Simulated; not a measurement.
# What PBEsol and HSE06 cost for In20Al12N32

The system is an interface cell of composition In20Al12N32. A run at the HSE06 level (64 atoms, 2×2×1 k mesh) needed 51 s, on one NVIDIA GB300 GPU and 8 threads of an Arm Neoverse V2.

Cell: 64 atoms, edges of 7.074, 7.074 and 20.958 Å, angles of 90°, 90° and 120°. Single point with forces, populations and analysis of states, computed with an electronic-structure code. Settings: plane waves to 420 eV with PAW; a 2×2×1 k mesh; no spin polarisation. HSE06 took 51 s on one NVIDIA GB300 GPU and 8 threads of an Arm Neoverse V2. Result: gap 1.13 eV, largest force 0.232 eV/Å.

Another structure of this composition, at the start: 64 atoms, edges of 7.074, 7.074 and 20.865 Å, angles of 90°, 90° and 120°. Relaxation of the atoms and part of the cell, computed with an electronic-structure code. Further output: populations. Settings: plane waves to 420 eV with PAW; a 3×3×1 k mesh; no spin polarisation. PBEsol took 18 s on one NVIDIA GB300 GPU and 8 threads of an Arm Neoverse V2. Result: gap 0.29 eV.

The HSE06 run was launched with `dft run in.yaml --threads 8 --pin off --max-ram 118750MiB --runs-dir r --events-out ev --progress --plain --backend cuda --devices 0,`.

Times are wall-clock times, each measured once on a host shared with other jobs, which makes it rough. Other jobs may have used the GPU too. The times of the program are those of a development build of December 2026. Gaps lie between the cell's highest filled and lowest empty level on the k mesh. The results hold for the settings shown, and need not be converged.
